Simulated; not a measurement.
# Timings for C5H5BF3N: HF and r²SCAN

C5H5BF3N (SMILES NC1=CC(C(F)(F)F)=CB1) has 15 atoms, and is taken here as neutral and with spin multiplicity 1. A run at the r²SCAN-D4/def2-SVP level (165 basis functions) finished in 9.0 s, on 2 threads of an AMD EPYC (Zen 3). Every run below took under ten seconds.

Neighbour distances include: C–F 1.34 to 1.35 Å, C–N 1.35 Å, C–C 1.35 to 1.50 Å, B–C 1.53 to 1.62 Å. Single points, computed with an electronic-structure code. Each run used 2 threads of an AMD EPYC (Zen 3).

| Method | Basis | Energy (hartree) | HOMO–LUMO gap (eV) | Wall time | Notes |
| --- | --- | --- | --- | --- | --- |
| r²SCAN-D4 | def2-SVP (165 functions) | −571.92019 | 1.10 | 9.0 s | no search from other starts |
| HF | STO-3G (55 functions) | −562.09268 | – | 1.5 s |  |

No ratio is drawn from the two times, since the runs differ in settings.

The r²SCAN-D4/def2-SVP run was launched with `dft run input.yaml --threads 2 --pin off --max-ram 5220MiB --events-out events.jsonl --progress --plain --runs-dir runs`.

Times are wall-clock times, each measured once on a host shared with other jobs, which makes it rough. The times of the program are those of a development build of December 2026. Unless noted, its times include a search for a lower state from other starts. The results hold for the settings shown, and need not be converged.
